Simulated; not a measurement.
# What PBE0 and CCSD(T) cost for GaBSi2H3F

GaBSi2H3F (SMILES F[SiH]1[SiH]2[BH][Ga]12) has 8 atoms, and is taken here as neutral and with spin multiplicity 1. A run at the CCSD(T)/def2-SVP level (111 basis functions) finished in 6.6 s, on 2 threads of an Intel Xeon 6975P-C (Granite Rapids). Every run below took under ten seconds.

Neighbour distances include: Ga–Si 2.39 to 2.56 Å, Ga–B 2.03 Å, Si–Si 2.35 Å, Si–F 1.65 Å. Single points, computed with an electronic-structure code. Each run used 2 threads of an Intel Xeon 6975P-C (Granite Rapids).
- PBE0 (def2-TZVPD, 244 functions; also forces): 7.2 s; energy −2629.78279 hartree, HOMO–LUMO gap 3.62 eV, dipole 1.65 D
- MP2 (def2-TZVPP, 236 functions; 21 frozen orbitals): 5.4 s; energy −2627.83834 hartree, correlation energy −0.81538 hartree
- CCSD(T) (def2-SVP, 111 functions; 21 frozen orbitals): 6.6 s; energy −2627.13873 hartree, correlation energy −0.72865 hartree

No ratio to PBE0/def2-TZVPD is drawn for MP2/def2-TZVPP or CCSD(T)/def2-SVP, since the runs differ in settings.

The CCSD(T)/def2-SVP run was launched with `dft run input.yaml --threads 2 --pin off --max-ram 4350MiB --events-out events.jsonl --progress --plain --runs-dir runs`.

Each time is the wall time of a single run on a host shared with other jobs, which makes it rough. The program was a development build of December 2026, and later builds may differ in speed. Unless noted, its times include a search for a lower state from other starts. The results hold for the settings shown, and need not be converged.
